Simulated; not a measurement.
# What r²SCAN and CCSD(T) cost for C2H2BBe

C2H2BBe (SMILES [BH]1[Be-]2[CH+][C+]12) has 6 atoms, and is taken here with a charge of +1 and with spin multiplicity 1. A run at the CCSD(T)/def2-TZVPP level (140 basis functions) needed 24 s, on 1 thread of an Intel Xeon at 2.5 GHz (Skylake/Cascade Lake). Every run below took under a minute.

Neighbour distances include: C–C 1.33 Å, B–C 1.41 Å, Be–C 1.64 to 1.73 Å, Be–B 2.02 Å. Single points, computed with an electronic-structure code. Hardware for each run: 1 thread of an Intel Xeon at 2.5 GHz (Skylake/Cascade Lake).

| Method | Basis | Energy (hartree) | Correlation energy (hartree) | HOMO–LUMO gap (eV) | Wall time | Notes |
| --- | --- | --- | --- | --- | --- | --- |
| PBE0 | def2-TZVPD (151 functions) | −116.47953 | – | 4.42 | 6.9 s | also forces |
| CCSD(T) | def2-TZVPP (140 functions) | −116.36378 | −0.48216 | – | 24 s | 3 frozen orbitals |

No ratio is drawn from the two times, since the runs differ in settings.

Another geometry was used too. Neighbour distances include: C–C 1.25 Å, B–C 1.49 Å, Be–C 1.78 to 1.98 Å, Be–B 1.84 Å. Single point, computed with an electronic-structure code. Settings: def2-SVP (61 functions); no search from other starts. r²SCAN-D4 took 2.5 s on 1 thread of an Intel Xeon at 2.5 GHz (Skylake/Cascade Lake). Result: energy −116.41392 hartree.

The CCSD(T)/def2-TZVPP run was launched with `dft run input.yaml --threads 1 --pin off --max-ram 2610MiB --events-out events.jsonl --progress --plain --runs-dir runs`.

Times are wall-clock times, each measured once on a host shared with other jobs, which makes it rough. The times of the program are those of a development build of December 2026. Unless noted, its times include a search for a lower state from other starts. The results hold for the settings shown, and need not be converged.
